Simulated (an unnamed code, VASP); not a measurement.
# ScGa3P4: results and run times by method

The system is a crystal of composition ScGa3P4. A relaxation of cell and atoms at the r²SCAN+rVV10 level (8 atoms, 4×4×6 k mesh) needed 36 min in VASP, with 1 MPI rank on an Intel Xeon (Emerald Rapids).

Starting cell: 8 atoms, space group Cmmm, edges of 6.312, 6.312 and 3.613 Å, angles of 90°, 90° and 108.4°, 17.07 Å³ per atom. Relaxation of cell and atoms, computed with VASP 6.6.1. Settings: plane waves to 550 eV with PAW (Ga_d, P, Sc_sv); a 4×4×6 k mesh; no spin polarisation. r²SCAN+rVV10 took 36 min with 1 MPI rank on an Intel Xeon (Emerald Rapids). Result: relaxed volume 17.30 Å³/atom, no gap.

The time of r²SCAN+rVV10 includes a first relaxation with PBE, which took 9.4 min.

Starting cell: 8 atoms, space group P1, edges of 6.321, 6.151 and 3.607 Å, angles of 90.9°, 88.7° and 108.8°, 16.59 Å³ per atom. Relaxation of cell and atoms, computed with the unnamed code. Settings: plane waves to 420 eV with PAW; a 4×4×6 k mesh; no spin polarisation. PBEsol result: relaxed volume 17.06 Å³/atom, no gap.

Each step of the r²SCAN+rVV10 run was launched with `mpirun -np 1 vasp_std > vasp.out`.

Each time is the wall time of a single run on a shared host, where other jobs can slow it. The unnamed code was a development build of December 2026. Results belong to these settings; their convergence is not shown here.
